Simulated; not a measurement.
# How long does r²SCAN take for LiCu3?

The system is a crystal of composition LiCu3. A relaxation of cell and atoms at the r²SCAN level (4 atoms, 12×12×12 k mesh) finished in 33 s, on 1 thread of an AMD EPYC 9R45 (Zen 5). Every run below took under a minute.

Starting cell: 4 atoms, space group Fm-3m, edges of 4.018 Å, angles of 60°, 11.46 Å³ per atom. Relaxations of cell and atoms, run with an electronic-structure code. Settings: a 12×12×12 k mesh; no spin polarisation. Hardware for each run: 1 thread of an AMD EPYC 9R45 (Zen 5).

| Method | Basis | Relaxed volume (Å³/atom) | Gap (eV) | Wall time | Notes |
| --- | --- | --- | --- | --- | --- |
| LDA | PAW, 420 eV | 10.95 | none | 15 s |  |
| PBE | PAW, 420 eV | 12.14 | none | 23 s |  |
| r²SCAN | PAW, 500 eV | 11.62 | none | 33 s | also fields on a grid |

No ratio to PBE is drawn for r²SCAN, since the runs differ in settings.

The r²SCAN run was launched with `dft run input.yaml --threads 1 --pin off --max-ram 3072MiB --backend cpu --events-out ev --progress --plain --runs-dir out`.

Each time is the wall time of a single run on a shared host, where other jobs can slow it. The times of the program are those of a development build of December 2026. The results hold for the settings shown, and need not be converged.
